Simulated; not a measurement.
# The cost of calculations on Ge3Te2

Ge3Te2 has 5 atoms, and is taken here as neutral and with spin multiplicity 1. A run at the CCSD(T)/def2-SVP level (148 basis functions) needed 73 s, on 4 threads of an Arm Neoverse V2, building on an earlier run. Every run below took under five minutes.

Neighbour distances: Ge–Te 2.64 to 2.85 Å, Ge–Ge 2.56 to 2.79 Å. Single points, computed with an electronic-structure code. Settings: no search from other starts; core potential; started from an earlier run. Each one ran with 4 threads of an Arm Neoverse V2.

| Method | Basis | Energy (hartree) | Correlation energy (hartree) | HOMO–LUMO gap (eV) | Dipole (D) | Wall time | Notes |
| --- | --- | --- | --- | --- | --- | --- | --- |
| PBE-D4 | def2-TZVP (244 functions) | −6766.28648 | – | 0.71 | 0.80 | 5.5 s | also forces |
| r²SCAN-D4 | def2-TZVP (244 functions) | −6767.39294 | – | 0.88 | – | 10 s |  |
| LC-ωPBE | def2-TZVP (244 functions) | −6766.37877 | – | 5.99 | – | 8.0 s |  |
| PBE0-D4 | def2-TZVP (244 functions) | −6766.45907 | – | 2.13 | – | 15 s |  |
| ωB97M-V | def2-TZVP (244 functions) | −6766.80084 | – | 5.57 | – | 28 s |  |
| CCSD(T) | def2-SVP (148 functions) | −6760.31576 | −0.93062 | – | – | 73 s | 35 frozen orbitals |

No ratio to PBE-D4/def2-TZVP is drawn for the higher levels, since the runs differ in settings.

The CCSD(T)/def2-SVP run was launched with `dft run in.yaml --threads 4 --pin off --events-out ev --progress --plain --max-ram 4787MiB`.

Times are wall-clock times, each measured once on a shared host, where other jobs can slow it. The program was a development build of December 2026, and later builds may differ in speed. The results hold for the settings shown, and need not be converged.
